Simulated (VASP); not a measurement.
# TmAg: results and run times by method

The system is a crystal of composition TmAg. A run at the r²SCAN level (2 atoms, 12×12×12 k mesh) finished in 20 min in VASP, with 1 MPI rank on an Intel Xeon 6975P-C (Granite Rapids).

Cell: 2 atoms, space group Pm-3m, edges of 3.550 Å, angles of 90°, 22.37 Å³ per atom. Single points with populations, computed with VASP 6.6.1. Settings: a 12×12×12 k mesh; spin-polarised.
- PBE (plane waves to 600 eV with PAW (Ag, Tm)): 3.6 min with 1 MPI rank on an Intel Xeon Platinum 8488C (Sapphire Rapids); no gap, pressure 4.4 GPa, net moment 1.32 μB
- r²SCAN (plane waves to 800 eV with PAW (Ag, Tm); also field gradients): 20 min with 1 MPI rank on an Intel Xeon 6975P-C (Granite Rapids); no gap, pressure 3.3 GPa, net moment 1.55 μB

No ratio is drawn from the two times, since the runs differ in hardware and settings. The time of r²SCAN includes a first step with PBE, which took 4.9 min.

Each step of the r²SCAN run was launched with `mpirun -np 1 vasp_std > vasp.out`.

Each time is the wall time of a single run on a shared host, where other jobs can slow it. Some runs may not have reached the lowest state. Results belong to these settings; their convergence is not shown here.
